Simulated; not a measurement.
# Timings for CH4Si2: r²SCAN, CCSD(T) and more

CH4Si2 has 7 atoms, and is taken here with a charge of −1 and with spin multiplicity 2. A run at the CCSD(T)/def2-SVPD level (100 basis functions) needed 9.9 s, on 2 threads of an Arm Neoverse V2. Every run below took under a minute.

Neighbour distances: Si–C 1.78 to 1.83 Å, Si–H 1.50 to 1.52 Å, C–H 1.11 Å. Single points, run with an electronic-structure code. Settings: unrestricted. Hardware for each run: 2 threads of an Arm Neoverse V2.

| Method | Basis | Energy (hartree) | Correlation energy (hartree) | Wall time | Notes |
| --- | --- | --- | --- | --- | --- |
| PBE0 | def2-TZVPD (159 functions) | −619.18898 | – | 4.8 s | also forces |
| MP2 | def2-TZVPPD (201 functions) | −618.43615 | −0.39723 | 9.0 s | 11 frozen orbitals |
| CCSD(T) | def2-SVPD (100 functions) | −618.19497 | −0.40112 | 9.9 s | 11 frozen orbitals |

No ratio to PBE0/def2-TZVPD is drawn for MP2/def2-TZVPPD or CCSD(T)/def2-SVPD, since the runs differ in settings. The highest filled level lies above zero in at least one run, where the extra charge is then held only by the finite basis.

Another geometry was used too. Neighbour distances: Si–C 1.81 Å, Si–H 1.50 to 1.53 Å, C–H 1.11 Å. Single point, run with an electronic-structure code. Settings: def2-SVPD (100 functions); unrestricted; no search from other starts. r²SCAN-D4 took 2.7 s on 2 threads of an Arm Neoverse V2. Result: energy −619.16526 hartree.

The CCSD(T)/def2-SVPD run was launched with `dft run input.yaml --threads 2 --pin off --max-ram 4350MiB --events-out events.jsonl --progress --plain --runs-dir runs`.

Each time is the wall time of a single run on a host shared with other jobs, which makes it rough. The times of the program are those of a development build of December 2026. Unless noted, its times include a search for a lower state from other starts. Results belong to these settings; their convergence is not shown here.
